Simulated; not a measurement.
The cost of calculations on NiN2H6Br2

NiN2H6Br2 has 11 atoms, and is taken here as neutral and with spin multiplicity 1. A run at the CCSD(T)/def2-SVP level (153 basis functions) finished in 73 s, on 4 threads of an Arm Neoverse V2, building on an earlier run.

Neighbour distances: Ni–Br 2.31 Å, Ni–N 1.95 Å, N–H 1.03 to 1.04 Å. Single points, computed with an electronic-structure code. Each one ran with 4 threads of an Arm Neoverse V2.

Method        Basis                       Energy (hartree)  Correlation energy (hartree)  HOMO–LUMO gap (eV)  Dipole (D)  Wall time  Notes
PBE-D4        def2-TZVP (239 functions)   −6768.83783       –                             1.36                –           3.5 s      no search from other starts; started from an earlier run
revPBE-D4     def2-TZVP (239 functions)   −6769.42246       –                             1.38                –           3.4 s      no search from other starts; started from an earlier run
r²SCAN+rVV10  def2-mTZVP (161 functions)  −6769.65623       –                             –                   10.73       42 s       also forces
HF            6-31G (111 functions)       −6763.16039       –                             10.52               –           1.8 s      no search from other starts; started from an earlier run
HSE06-D4      def2-TZVP (239 functions)   −6768.99658       –                             3.63                –           7.5 s      no search from other starts; started from an earlier run
PBE0-D4       def2-TZVP (239 functions)   −6768.99874       –                             4.41                –           8.0 s      no search from other starts; started from an earlier run
r²SCANh-D4    def2-TZVP (239 functions)   −6769.83139       –                             3.02                –           11 s       no search from other starts; started from an earlier run
B2PLYP        def2-TZVP (239 functions)   −6768.87333       –                             –                   –           13 s       25 frozen orbitals; no search from other starts; started from an earlier run
MP2           def2-TZVP (239 functions)   −6765.83977       −1.63063                      –                   –           13 s       25 frozen orbitals; no search from other starts; started from an earlier run
RPA@PBE       def2-TZVP (239 functions)   −6766.48786       −2.46195                      –                   –           8.5 s      25 frozen orbitals; no search from other starts; started from an earlier run
CCSD(T)       def2-SVP (153 functions)    −6764.54665       −1.29931                      –                   –           73 s       25 frozen orbitals; no search from other starts; started from an earlier run

No ratio to PBE-D4/def2-TZVP is drawn for the higher levels, because of different settings or a start from an earlier run.

The CCSD(T)/def2-SVP run was launched with:
    dft run in.yaml --threads 4 --pin off --events-out ev --progress --plain --max-ram 8704MiB

Each time is the wall time of a single run on a host shared with other jobs, which makes it rough. The program was a development build of December 2026, and later builds may differ in speed. Unless noted, its times include a search for a lower state from other starts. Results belong to these settings; their convergence is not shown here.
